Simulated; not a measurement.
# What PBE and HSE06 cost for Cd6Zn10Te10Se6

The system is an interface cell of composition Cd6Zn10Te10Se6. A run at the HSE06 level (32 atoms, 4×3×1 k mesh) finished in 7.2 min, on 8 threads of an Intel Xeon 6975P-C (Granite Rapids), building on an earlier run. Every run below took under ten minutes.

Cell: 32 atoms, edges of 4.306, 6.089 and 34.234 Å, angles of 90°. Single points, computed with an electronic-structure code. Settings: no spin polarisation.
- PBE (plane waves to 420 eV with PAW; 6×4×1 mesh): 47 s on 4 threads of an Intel Xeon 6975P-C (Granite Rapids); gap 0.65 eV
- r²SCAN (plane waves to 500 eV with PAW; 6×4×1 mesh; also fields on a grid): 94 s on 4 threads of an Intel Xeon 6975P-C (Granite Rapids); gap 1.06 eV
- HSE06 (plane waves to 420 eV with PAW; 4×3×1 mesh; started from an earlier run): 7.2 min on 8 threads of an Intel Xeon 6975P-C (Granite Rapids); gap 1.48 eV

No ratio to PBE is drawn for r²SCAN or HSE06, since the runs differ in hardware or settings.

The HSE06 run was launched with `dft run input.yaml --threads 8 --pin off --max-ram 23552MiB --backend cpu --events-out ev --progress --plain --runs-dir out`.

Times are wall-clock times, each measured once on a host shared with other jobs, which makes it rough. The program was a development build of December 2026, and later builds may differ in speed. Gaps lie between the cell's highest filled and lowest empty level on the k mesh. Results belong to these settings; their convergence is not shown here.
